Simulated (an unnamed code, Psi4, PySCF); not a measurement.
# Timings for C3H4O: PBE, CCSD(T) and more

C3H4O (SMILES CC=C=O) has 8 atoms, and is taken here as neutral and with spin multiplicity 1. A run at the CCSD(T)/cc-pVDZ level (76 basis functions) needed 4.5 s in the unnamed code, on 1 thread of an AMD EPYC 9R45 (Zen 5).

Neighbour distances: C–O 1.16 Å, C–C 1.31 to 1.50 Å, C–H 1.08 to 1.09 Å. Single points, computed with the unnamed code. Settings: cc-pVDZ (76 functions). Each one ran with 1 thread of an AMD EPYC 9R45 (Zen 5).

| Method | Energy (hartree) | Correlation energy (hartree) | HOMO–LUMO gap (eV) | Wall time | Notes |
| --- | --- | --- | --- | --- | --- |
| BLYP | −191.85646 | – | 3.41 | 1.4 s |  |
| revPBE | −191.87493 | – | 3.46 | 1.6 s |  |
| r²SCAN | −191.81818 | – | 3.92 | 2.5 s |  |
| HF | −190.77696 | – | 12.97 | 0.70 s |  |
| HSE06 | −191.69334 | – | 5.03 | 1.6 s |  |
| PBE0 | −191.70318 | – | 5.82 | 1.6 s |  |
| ωB97M-V | −191.84469 | – | 10.35 | 13 s |  |
| PBE-QIDH | −191.62536 | – | – | 2.3 s | 4 frozen orbitals |
| MP2 | −191.35472 | −0.57776 | – | 0.78 s | 4 frozen orbitals |
| RPA@PBE | −191.64875 | −0.90582 | – | 2.4 s | 4 frozen orbitals |
| CCSD(T) | −191.40485 | −0.62789 | – | 4.5 s | 4 frozen orbitals |

With matching settings and hardware, ωB97M-V took about 9.2 times as long as BLYP, PBE-QIDH about 1.6 times and RPA@PBE about 1.7 times. No ratio to BLYP is drawn for MP2 or CCSD(T), because of different settings or a very short run. MP2 gives 92 % of the correlation energy of CCSD(T).

The geometry is the same as above. Single points, computed with PySCF 2.14.0. Settings: cc-pVDZ (76 functions).

| Method | Energy (hartree) | Correlation energy (hartree) | HOMO–LUMO gap (eV) | Dipole (D) | Notes |
| --- | --- | --- | --- | --- | --- |
| PBE | −191.69155 | – | 3.42 | 1.47 |  |
| r²SCAN | −191.81818 | – | 3.92 | 1.62 |  |
| B3LYP | −191.92539 | – | 5.33 | 1.59 |  |
| B2PLYP | −191.73032 | – | – | – | 4 frozen orbitals |
| G₀W₀@PBE0 | – | – | 10.77 | – |  |
| CCSD(T) | −191.40485 | −0.62789 | – | – | 4 frozen orbitals |

The GW gap is that between quasiparticle levels.

The geometry is the same as above. Single points, run with Psi4 1.11. Settings: cc-pVDZ (76 functions).

| Method | Energy (hartree) | Correlation energy (hartree) | HOMO–LUMO gap (eV) | Dipole (D) | Notes |
| --- | --- | --- | --- | --- | --- |
| PBE | −191.69155 | – | 3.42 | 1.47 |  |
| r²SCAN | −191.81819 | – | 3.92 | 1.62 | also forces |
| HF | −190.77696 | – | 12.97 | 1.98 |  |
| PBE0 | −191.70318 | – | 5.82 | 1.63 |  |
| B2PLYP | −191.73032 | – | – | – | 4 frozen orbitals; density fitting for correlation |
| MP2 | −191.35472 | −0.57776 | – | – | 4 frozen orbitals |
| MP3 | −191.37341 | −0.59646 | – | – | 4 frozen orbitals |
| CCSD(T) | −191.40485 | −0.62789 | – | – | 4 frozen orbitals |

MP2 gives 92 % of the correlation energy of CCSD(T).

Neighbour distances at the start: C–O 1.18 Å, C–C 1.33 to 1.51 Å, C–H 1.10 to 1.11 Å. Geometry optimisations, computed with the unnamed code.

| Method | Basis | Energy (hartree) | Dipole (D) | Wall time | Hardware | Notes |
| --- | --- | --- | --- | --- | --- | --- |
| PBE-D4 | def2-SVP (76 functions) | −191.54627 | 1.64 | 5.6 s | 2 threads, Intel Xeon Platinum 8259CL (Cascade Lake) |  |
| r²SCAN-D4 | def2-TZVPP (180 functions) | −191.88500 | 1.85 | 25 s | 4 threads, Arm Neoverse N1 |  |
| B3LYP-D4 | def2-TZVPP (180 functions) | −192.00520 | 1.88 | 19 s | 4 threads, Arm Neoverse N1 |  |
| B2PLYP | def2-TZVPP (180 functions) | −191.83852 | – | 44 s | 4 threads, Arm Neoverse V2 | 4 frozen orbitals |

No ratio to PBE-D4/def2-SVP is drawn for r²SCAN-D4/def2-TZVPP, B3LYP-D4/def2-TZVPP or B2PLYP/def2-TZVPP, since the runs differ in hardware and settings.

The CCSD(T)/cc-pVDZ (unnamed code) run was launched with `dft run in.yaml --threads 1 --pin off --max-ram 3480MiB --events-out events.jsonl --progress --plain --runs-dir runs`.

Each time is the wall time of a single run on a shared host, where other jobs can slow it. The times of the unnamed code are those of a development build of December 2026. Unless noted, its times include a search for a lower state from other starts. Results belong to these settings; their convergence is not shown here.
